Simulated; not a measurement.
# The cost of calculations on Mg31CoO32

The system is a supercell of composition Mg31CoO32 with a charge of +1 per cell. A run at the HSE06 level (64 atoms, 1×1×1 shifted k mesh) took 12 s, on one NVIDIA GB200 GPU and 8 threads of an Arm Neoverse V2. Every run below took under a minute.

Cell: 64 atoms, edges of 8.429 Å, angles of 90°, 9.36 Å³ per atom. Single point with forces, populations and analysis of states, run with an electronic-structure code. Settings: plane waves to 420 eV with PAW; a 1×1×1 shifted k mesh; no spin polarisation; symmetry off. HSE06 took 12 s on one NVIDIA GB200 GPU and 8 threads of an Arm Neoverse V2. Result: gap 4.62 eV, largest force 0.133 eV/Å.

Starting cell: 64 atoms, edges of 8.429 Å, angles of 90°, 9.36 Å³ per atom. Its atoms' positions may differ from those above. Relaxation of the atoms, computed with an electronic-structure code. Further output: populations. Settings: plane waves to 420 eV with PAW; a 1×1×1 shifted k mesh; spin-polarised; symmetry off. PBEsol took 10 s on one NVIDIA GB200 GPU and 8 threads of an Arm Neoverse V2. Result: gap 0.11 eV, net moment 4.00 μB.

The HSE06 run was launched with `dft run in.yaml --threads 8 --pin off --max-ram 118750MiB --runs-dir r --events-out ev --progress --plain --backend cuda --devices 0, --max-vram 170GiB`.

Times are wall-clock times, each measured once on a shared host, where other jobs can slow it. Other jobs may have used the GPU too. The program was a development build of December 2026, and later builds may differ in speed. With spin, its times can include a search for a lower state. Gaps lie between the cell's highest filled and lowest empty level on the k mesh. The 1×1×1 mesh is coarse, and a denser one would cost more. Results belong to these settings; their convergence is not shown here.
